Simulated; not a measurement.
# Timings for B2NH6: PBE, CCSD(T) and more

B2NH6 (SMILES BB[NH3+]) has 9 atoms, and is taken here with a charge of +1 and with spin multiplicity 1. A run at the CCSD(T)/def2-TZVPP level (177 basis functions) needed 14 s, on 2 threads of an Intel Xeon at 2.6 GHz.

Neighbour distances: B–N 1.55 Å, B–B 1.64 Å, N–H 1.02 to 1.03 Å, B–H 1.19 to 1.20 Å. Single points, run with an electronic-structure code. Settings: def2-TZVPP (177 functions). Each one ran with 2 threads of an Intel Xeon at 2.6 GHz.

| Method | Energy (hartree) | Correlation energy (hartree) | HOMO–LUMO gap (eV) | Wall time | Notes |
| --- | --- | --- | --- | --- | --- |
| PBE-D4 | −107.63786 | – | – | 1.2 s |  |
| r²SCAN-D4 | −107.73106 | – | – | 1.9 s |  |
| B3LYP-D4 | −107.82626 | – | – | 1.6 s |  |
| PBE0-D4 | −107.66248 | – | 7.01 | 1.6 s |  |
| ωB97M-V | −107.73766 | – | – | 4.2 s |  |
| CCSD(T) | −107.55196 | −0.45973 | – | 14 s | 3 frozen orbitals |

On like hardware and at like settings, r²SCAN-D4 took about 1.6 times as long as PBE-D4, ωB97M-V about 3.5 times and CCSD(T) about 12 times.

The CCSD(T) run was launched with `dft run in.yaml --threads 2 --pin off --events-out ev --progress --plain --max-ram 4352MiB`.

Times are wall-clock times, each measured once on a host shared with other jobs, which makes it rough. The program was a development build of December 2026, and later builds may differ in speed. Unless noted, its times include a search for a lower state from other starts. The results hold for the settings shown, and need not be converged.
